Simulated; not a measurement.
# How long does CCSD(T) take for C2H5NOZn?

C2H5NOZn (SMILES C1N[CH2][Zn][O]1) has 10 atoms, and is taken here as neutral and with spin multiplicity 1. A run at the CCSD(T)/def2-TZVPP level (258 basis functions) needed 7.0 s, on one NVIDIA H100 GPU and 2 threads of an AMD EPYC 7R13 (Zen 3).

Neighbour distances include: Zn–O 1.85 Å, Zn–C 1.98 Å, C–O 1.39 Å, C–N 1.45 to 1.49 Å. Single points, computed with an electronic-structure code.

| Method | Basis | Energy (hartree) | Correlation energy (hartree) | HOMO–LUMO gap (eV) | Dipole (D) | Wall time | Hardware | Notes |
| --- | --- | --- | --- | --- | --- | --- | --- | --- |
| LDA | def2-TZVPP (258 functions) | −1984.02050 | – | 1.63 | – | 2.3 s | 2 threads, AMD EPYC 7R13 (Zen 3) |  |
| revPBE-D4 | def2-TZVPP (258 functions) | −1988.45881 | – | 1.72 | – | 3.8 s | 2 threads, AMD EPYC 7R13 (Zen 3) |  |
| B97M-V | def2-TZVPP (258 functions) | −1988.22544 | – | 1.96 | – | 14 s | 2 threads, AMD EPYC 7R13 (Zen 3) |  |
| r²SCAN-D4 | def2-TZVPP (258 functions) | −1988.48922 | – | 2.08 | 2.46 | 8.5 s | 2 threads, AMD EPYC 7R13 (Zen 3) | also forces |
| HSE06-D4 | def2-TZVPP (258 functions) | −1988.12160 | – | 2.95 | – | 6.5 s | 2 threads, AMD EPYC 7R13 (Zen 3) |  |
| PBE0-D4 | def2-TZVPP (258 functions) | −1988.13412 | – | 3.72 | – | 6.0 s | 2 threads, AMD EPYC 7R13 (Zen 3) |  |
| r²SCAN0-D4 | def2-TZVPP (258 functions) | −1988.42068 | – | 4.00 | – | 9.0 s | 2 threads, AMD EPYC 7R13 (Zen 3) |  |
| B2PLYP | def2-TZVPP (258 functions) | −1988.17146 | – | – | – | 11 s | 2 threads, AMD EPYC 7R13 (Zen 3) | 13 frozen orbitals |
| MP2 | def2-QZVPP (478 functions) | −1987.20790 | −1.38894 | – | – | 8.5 s | 1 × NVIDIA H100 + 2 threads, AMD EPYC 7R13 (Zen 3) | 13 frozen orbitals |
| RPA@PBE | def2-TZVPP (258 functions) | −1987.56493 | −1.88667 | – | – | 11 s | 2 threads, AMD EPYC 7R13 (Zen 3) | 13 frozen orbitals |
| CCSD(T) | def2-TZVPP (258 functions) | −1987.08686 | −1.32030 | – | – | 7.0 s | 1 × NVIDIA H100 + 2 threads, AMD EPYC 7R13 (Zen 3) | 13 frozen orbitals |

With matching settings and hardware, PBE0-D4/def2-TZVPP took about 2.6 times as long as LDA/def2-TZVPP, B2PLYP/def2-TZVPP about 4.6 times and RPA@PBE/def2-TZVPP about 4.6 times. No ratio to LDA/def2-TZVPP is drawn for r²SCAN-D4/def2-TZVPP, MP2/def2-QZVPP or CCSD(T)/def2-TZVPP, since the runs differ in hardware or settings.

The CCSD(T)/def2-TZVPP run was launched with `dft run in.yaml --threads 2 --pin off --events-out ev --progress --plain --max-ram 32768MiB --backend cuda --devices 0, --max-vram 18GiB`.

Each time is the wall time of a single run on a shared host, where other jobs can slow it. Other jobs may have used the GPU too. The times of the program are those of a development build of December 2026. Unless noted, its times include a search for a lower state from other starts. The results hold for the settings shown, and need not be converged.
